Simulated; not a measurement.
# What PBEsol and PBE0 cost for C2H7O2Ta

C2H7O2Ta has 12 atoms, and is taken here as neutral and with spin multiplicity 3, which need not be its ground state. A run at the PBE0/def2-TZVPD level (260 basis functions) took 30 s, on 2 threads of an Arm Neoverse V1. Every run below took under a minute.

Neighbour distances: Ta–O 1.72 to 1.90 Å, Ta–C 2.16 Å, O–H 0.96 Å, C–H 1.10 to 1.11 Å. Single point, run with an electronic-structure code. Settings: def2-TZVPD (260 functions); unrestricted; core potential. PBE0 took 30 s on 2 threads of an Arm Neoverse V1. Result: energy −287.68347 hartree.

Another geometry was used too. Neighbour distances: Ta–O 1.72 to 1.91 Å, Ta–C 2.16 Å, O–H 0.96 Å, C–H 1.09 to 1.10 Å. Single point, run with an electronic-structure code. Settings: def2-TZVP (206 functions); unrestricted; core potential. PBEsol took 5.5 s on 4 threads of an AMD EPYC 9R45 (Zen 5). Result: energy −286.77456 hartree.

The PBE0/def2-TZVPD run was launched with `dft run input.yaml --threads 2 --pin off --max-ram 5220MiB --events-out events.jsonl --progress --plain --runs-dir runs`.

Times are wall-clock times, each measured once on a shared host, where other jobs can slow it. The program was a development build of December 2026, and later builds may differ in speed. Unless noted, its times include a search for a lower state from other starts. The results hold for the settings shown, and need not be converged.
